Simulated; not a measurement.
# What HF and r²SCAN cost for BHSO3

BHSO3 (SMILES O=BO[SH]=O) has 6 atoms, and is taken here as neutral and with spin multiplicity 1. A run at the r²SCAN-D4/def2-SVP level (79 basis functions) took 3.9 s, on 1 thread of an Intel Xeon at 2.5 GHz (Skylake/Cascade Lake). Every run below took under ten seconds.

Neighbour distances: S–O 1.43 to 1.68 Å, B–O 1.20 to 1.30 Å, S–H 1.45 Å. Single points, run with an electronic-structure code. Each run used 1 thread of an Intel Xeon at 2.5 GHz (Skylake/Cascade Lake).

| Method | Basis | Energy (hartree) | Wall time | Notes |
| --- | --- | --- | --- | --- |
| r²SCAN-D4 | def2-SVP (79 functions) | −648.84921 | 3.9 s | no search from other starts |
| HF | STO-3G (30 functions) | −639.51243 | 0.99 s |  |

No ratio is drawn from the two times, since the runs differ in settings.

The r²SCAN-D4/def2-SVP run was launched with `dft run input.yaml --threads 1 --pin off --max-ram 2610MiB --events-out events.jsonl --progress --plain --runs-dir runs`.

Times are wall-clock times, each measured once on a shared host, where other jobs can slow it. The program was a development build of December 2026, and later builds may differ in speed. Unless noted, its times include a search for a lower state from other starts. The results hold for the settings shown, and need not be converged.
